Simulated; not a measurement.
# C2H8S2Si: results and run times by method

C2H8S2Si has 13 atoms, and is taken here with a charge of −1 and with spin multiplicity 2. A run at the B3LYP/def2-TZVPP level (300 basis functions) finished in 21 s, on 4 threads of an Arm Neoverse V2.

Neighbour distances include: S–S 2.04 Å, C–S 1.81 Å, Si–C 1.90 Å, C–C 1.52 Å. Single points with forces, computed with an electronic-structure code. Hardware for each run: 4 threads of an Arm Neoverse V2.

| Method | Basis | Energy (hartree) | Wall time | Notes |
| --- | --- | --- | --- | --- |
| B3LYP | def2-TZVPP (300 functions) | −1166.99628 | 21 s | restricted open-shell |
| ωB97M-V | def2-mTZVPP (159 functions) | −1166.77618 | 12 s | unrestricted; no search from other starts; density fitting |

No cost ratio is given, since the runs differ in settings.

The B3LYP/def2-TZVPP run was launched with `dft run in.yaml --threads 4 --pin off --events-out ev --progress --plain --max-ram 10444MiB`.

Times are wall-clock times, each measured once on a host shared with other jobs, which makes it rough. The program was a development build of December 2026, and later builds may differ in speed. Unless noted, its times include a search for a lower state from other starts. The results hold for the settings shown, and need not be converged.
